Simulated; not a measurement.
# Au3In at 2 levels of theory: results, times and hardware

The system is a crystal of composition Au3In. A relaxation of cell and atoms at the r²SCAN level (4 atoms, 4×4×4 k mesh) took 21 s, on 1 thread of an Arm Neoverse V2.

Starting cell: 4 atoms, space group Pm-3m, edges of 4.264 Å, angles of 90°, 19.39 Å³ per atom. Relaxations of cell and atoms, computed with an electronic-structure code. Settings: no spin polarisation.
- PBE (plane waves to 420 eV with PAW; 12×12×12 mesh): 60 s on 1 thread of an Intel Xeon 6975P-C (Granite Rapids); relaxed volume 18.96 Å³/atom, no gap
- r²SCAN (plane waves to 500 eV with PAW; 4×4×4 mesh): 21 s on 1 thread of an Arm Neoverse V2; relaxed volume 18.56 Å³/atom, no gap

No ratio is drawn from the two times, since the runs differ in hardware and settings.

The r²SCAN run was launched with `dft run input.yaml --threads 1 --pin off --max-ram 3072MiB --backend cpu --events-out ev --progress --plain --runs-dir out`.

Each time is the wall time of a single run on a host shared with other jobs, which makes it rough. The program was a development build of December 2026, and later builds may differ in speed. The results hold for the settings shown, and need not be converged.
